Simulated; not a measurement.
# Li4B7O12Cl at 2 levels of theory: results, times and hardware

The system is a periodic cell of composition Li4B7O12Cl. A run at the r²SCAN level (48 atoms, 3×3×3 k mesh) finished in 3.4 min, on 1 thread of an Arm Neoverse V1. Every run below took under five minutes.

Cell: 48 atoms, space group R3c, edges of 8.669 Å, angles of 60.6°, 9.73 Å³ per atom. Single points with forces, stress, populations and field gradients, run with an electronic-structure code. Settings: a 3×3×3 k mesh; no spin polarisation. Each one ran with 1 thread of an Arm Neoverse V1.

| Method | Basis | Gap (eV) | Pressure (GPa) | Largest force (eV/Å) | Wall time | Notes |
| --- | --- | --- | --- | --- | --- | --- |
| PBE | PAW, 420 eV | 5.89 | −0.6 | 0.165 | 1.7 min |  |
| r²SCAN | PAW, 500 eV | 6.51 | −4.7 | 0.319 | 3.4 min | also fields on a grid |

No cost ratio is given, since the runs differ in settings.

The r²SCAN run was launched with `dft run input.yaml --threads 1 --pin off --max-ram 2560MiB --backend cpu --events-out ev --progress --plain --runs-dir out`.

Times are wall-clock times, each measured once on a shared host, where other jobs can slow it. The program was a development build of December 2026, and later builds may differ in speed. Gaps are read on the k mesh, which can miss the band edges. The results hold for the settings shown, and need not be converged.
